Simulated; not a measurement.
LiO4Cl at 3 levels of theory: results, times and hardware

The system is a periodic cell of composition LiO4Cl. A run at the HSE06 level (24 atoms, 2×2×4 k mesh) finished in 5.0 min, on 6 threads of an Intel Xeon Platinum 8259CL (Cascade Lake). Every run below took under ten minutes.

Cell: 24 atoms, space group Pnma, edges of 8.653, 6.773 and 4.827 Å, angles of 90°, 11.79 Å³ per atom. Single points with forces, stress, DOS, Bader charges, populations and fields on a grid, computed with an electronic-structure code. Settings: no spin polarisation. Each run used 6 threads of an Intel Xeon Platinum 8259CL (Cascade Lake).

Method  Basis                         k mesh  Gap (eV)  Pressure (GPa)  Largest force (eV/Å)  Wall time  Notes
r²SCAN  PAW (an earlier set), 500 eV  4×4×6   6.98      0.0             0.004                 1.9 min    also bands on a path
HSE06   PAW (an earlier set), 420 eV  2×2×4   8.33      −1.7            0.672                 5.0 min    also bands on a path
PBE0    PAW (an earlier set), 420 eV  2×2×4   9.11      −1.8            0.685                 2.6 min

No ratio to r²SCAN is drawn for HSE06 or PBE0, since the runs differ in settings.

Starting cell: 24 atoms, space group Pnma, edges of 8.657, 6.913 and 4.832 Å, angles of 90°, 12.05 Å³ per atom. Relaxation of cell and atoms, computed with an electronic-structure code. Settings: plane waves to 500 eV with PAW (an earlier set); a 4×4×4 k mesh; no spin polarisation. r²SCAN took 2.2 min on 6 threads of an Intel Xeon Platinum 8259CL (Cascade Lake). Result: relaxed volume 11.79 Å³/atom, gap 6.98 eV.

The HSE06 run was launched with:
    dft run input.yaml --threads 6 --pin off --max-ram 14336MiB --backend cpu --events-out ev --progress --plain --runs-dir out

Each time is the wall time of a single run on a shared host, where other jobs can slow it. The program was a development build of December 2026, and later builds may differ in speed. Gaps are read on the k mesh, which can miss the band edges. Results belong to these settings; their convergence is not shown here.
